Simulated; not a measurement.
# How long does CCSD(T) take for CH8BGaSn?

CH8BGaSn has 12 atoms, and is taken here with a charge of +1 and with spin multiplicity 2. A run at the CCSD(T)/def2-TZVPP level (272 basis functions) needed 45 s, on one NVIDIA H100 GPU and 2 threads of an AMD EPYC 7R13 (Zen 3). Every run below took under a minute.

Neighbour distances include: Ga–Sn 2.62 Å, B–Sn 2.25 Å, B–C 1.55 Å, Sn–H 1.71 to 1.72 Å. Single points, run with an electronic-structure code. Settings: unrestricted; core potential. Each one ran with one NVIDIA H100 GPU and 2 threads of an AMD EPYC 7R13 (Zen 3).

| Method | Basis | Energy (hartree) | Correlation energy (hartree) | Wall time | Notes |
| --- | --- | --- | --- | --- | --- |
| PBE-D4 | def2-TZVPP (272 functions) | −2206.18811 | – | 16 s |  |
| r²SCAN-D4 | def2-TZVPP (272 functions) | −2206.61394 | – | 15 s |  |
| B3LYP-D4 | def2-TZVPP (272 functions) | −2206.73859 | – | 16 s |  |
| PBE0-D4 | def2-TZVPP (272 functions) | −2206.25298 | – | 15 s |  |
| ωB97M-V | def2-TZVPP (272 functions) | −2206.36846 | – | 21 s |  |
| B2PLYP | def2-TZVPP (272 functions) | −2205.93291 | – | 26 s | 15 frozen orbitals |
| MP2 | def2-QZVPP (525 functions) | −2204.83481 | −1.29069 | 25 s | 15 frozen orbitals |
| CCSD(T) | def2-TZVPP (272 functions) | −2204.38402 | −0.88597 | 45 s | 15 frozen orbitals |

No ratio to PBE-D4/def2-TZVPP is drawn for the higher levels, because of different settings or searches for a lower state.

The CCSD(T)/def2-TZVPP run was launched with `dft run in.yaml --threads 2 --pin off --events-out ev --progress --plain --max-ram 32768MiB --backend cuda --devices 0, --max-vram 18GiB`.

Times are wall-clock times, each measured once on a shared host, where other jobs can slow it. Other jobs may have used the GPU too. The program was a development build of December 2026, and later builds may differ in speed. Unless noted, its times include a search for a lower state from other starts. The results hold for the settings shown, and need not be converged.
